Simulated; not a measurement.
# Timings for CFSiSn: r²SCAN, CCSD(T) and more

CFSiSn (SMILES F[Si]=[C]=[Sn]) has 4 atoms, and is taken here as neutral and with spin multiplicity 2. A run at the CCSD(T)/def2-SVP level (72 basis functions) took 81 s, on 1 thread of an Intel Xeon at 2.5 GHz (Skylake/Cascade Lake).

Neighbour distances: Sn–C 1.99 Å, Si–F 1.64 Å, Si–C 1.73 Å. Single points, run with an electronic-structure code. Settings: unrestricted; core potential. Each one ran with 1 thread of an Intel Xeon at 2.5 GHz (Skylake/Cascade Lake).
- PBE0 (def2-TZVPD, 176 functions; also forces): 40 s; energy −641.49054 hartree, dipole 3.33 D
- MP2 (def2-TZVPP, 154 functions; 11 frozen orbitals): 3.6 min; energy −640.34977 hartree, correlation energy −0.75551 hartree
- CCSD(T) (def2-SVP, 72 functions; 11 frozen orbitals): 81 s; energy −639.81775 hartree, correlation energy −0.51232 hartree

No ratio to PBE0/def2-TZVPD is drawn for MP2/def2-TZVPP or CCSD(T)/def2-SVP, since the runs differ in settings. ⟨S²⟩ of the unrestricted determinant reaches 1.34, against 0.75 for a pure spin state. The T1 diagnostic reaches 0.075, so coupled cluster is less dependable here than usual.

Another geometry was used too. Neighbour distances: Sn–C 2.00 Å, Si–F 1.64 Å, Si–C 1.76 Å. Single point, run with an electronic-structure code. Settings: def2-SVP (72 functions); unrestricted; no search from other starts; core potential. r²SCAN-D4 took 6.9 s on 1 thread of an Intel Xeon at 2.5 GHz (Skylake/Cascade Lake). Result: energy −641.45873 hartree.

The CCSD(T)/def2-SVP run was launched with `dft run input.yaml --threads 1 --pin off --max-ram 2610MiB --events-out events.jsonl --progress --plain --runs-dir runs`.

Times are wall-clock times, each measured once on a shared host, where other jobs can slow it. The times of the program are those of a development build of December 2026. Unless noted, its times include a search for a lower state from other starts. The results hold for the settings shown, and need not be converged.
